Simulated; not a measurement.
Mo2S4 at 8 levels of theory: results, times and hardware

Mo2S4 has 6 atoms, and is taken here as neutral and with spin multiplicity 3, which need not be its ground state. A run at the CCSD(T)/def2-SVP level (134 basis functions) finished in 74 s, on 4 threads of an Arm Neoverse V1, building on an earlier run. Every run below took under five minutes.

Neighbour distances: Mo–Mo 2.66 Å, Mo–S 2.09 to 2.28 Å. Single points, run with an electronic-structure code. Settings: unrestricted; no search from other starts. Each run used 4 threads of an Arm Neoverse V1.

Method        Basis                      Energy (hartree)  Correlation energy (hartree)  Wall time  Notes
PBE-D4        def2-TZVP (228 functions)  −1728.88438       –                             10 s       core potential; started from an earlier run
r²SCAN-D4     def2-TZVP (228 functions)  −1729.44085       –                             28 s       core potential; started from an earlier run
HF            STO-3G (90 functions)      −9444.84558       –                             12 s
CAM-B3LYP-D4  def2-TZVP (228 functions)  −1729.35635       –                             91 s       core potential; started from an earlier run
PBE0-D4       def2-TZVP (228 functions)  −1728.87641       –                             30 s       core potential; started from an earlier run
PBE-QIDH      def2-TZVP (228 functions)  −1728.33479       –                             37 s       20 frozen orbitals; core potential; started from an earlier run
MP2           def2-TZVP (228 functions)  −1726.90512       −1.55707                      30 s       20 frozen orbitals; core potential; started from an earlier run
CCSD(T)       def2-SVP (134 functions)   −1726.06908       −1.32162                      74 s       20 frozen orbitals; core potential; started from an earlier run

No ratio to PBE-D4/def2-TZVP is drawn for the higher levels, because of different settings or a start from an earlier run. ⟨S²⟩ of the unrestricted determinant reaches 4.27, against 2.00 for a pure spin state. The T1 diagnostic reaches 0.071, so coupled cluster is less dependable here than usual.

The CCSD(T)/def2-SVP run was launched with:
    dft run in.yaml --threads 4 --pin off --events-out ev --progress --plain --max-ram 4787MiB

Each time is the wall time of a single run on a shared host, where other jobs can slow it. The times of the program are those of a development build of December 2026. The results hold for the settings shown, and need not be converged.
